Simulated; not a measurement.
# CdSnN2 at 3 levels of theory: results, times and hardware

The system is a crystal of composition CdSnN2. A run at the HSE06 level (8 atoms, 6×6×6 k mesh) took 2.8 min, on one NVIDIA H100 GPU and 2 threads of an AMD EPYC 7R13 (Zen 3). Every run below took under five minutes.

Cell: 8 atoms, space group R3m, edges of 11.888 Å, angles of 17.3°, 16.20 Å³ per atom. Single points with forces, stress and bands on a path, computed with an electronic-structure code. Settings: no spin polarisation.

| Method | Basis | k mesh | Gap (eV) | Pressure (GPa) | Largest force (eV/Å) | Wall time | Hardware | Notes |
| --- | --- | --- | --- | --- | --- | --- | --- | --- |
| PBE | PAW, 420 eV | 8×8×8 | none | 3.6 | 0.355 | 22 s | 2 threads, AMD EPYC 7R13 (Zen 3) |  |
| r²SCAN | PAW, 500 eV | 8×8×8 | 0.04 | 0.0 | 0.003 | 38 s | 2 threads, AMD EPYC 7R13 (Zen 3) | also fields on a grid |
| HSE06 | PAW, 420 eV | 6×6×6 | 0.43 | −0.9 | 0.272 | 2.8 min | 1 × NVIDIA H100 + 2 threads, AMD EPYC 7R13 (Zen 3) |  |

No ratio to PBE is drawn for r²SCAN or HSE06, since the runs differ in hardware or settings.

Starting cell: 8 atoms, space group R3m, edges of 12.073 Å, angles of 17.2°, 16.77 Å³ per atom. Relaxation of cell and atoms, computed with an electronic-structure code. Settings: plane waves to 500 eV with PAW; an 8×8×8 k mesh; no spin polarisation. r²SCAN took 2.5 min on 2 threads of an AMD EPYC 7R13 (Zen 3). Result: relaxed volume 16.20 Å³/atom, gap 0.04 eV.

The r²SCAN (relaxation) run was launched with `dft run input.yaml --threads 2 --pin off --max-ram 20275MiB --backend cpu --events-out ev --progress --plain --runs-dir out`.

Times are wall-clock times, each measured once on a host shared with other jobs, which makes it rough. Other jobs may have used the GPU too. The times of the program are those of a development build of December 2026. Gaps are read on the k mesh, which can miss the band edges. The results hold for the settings shown, and need not be converged.
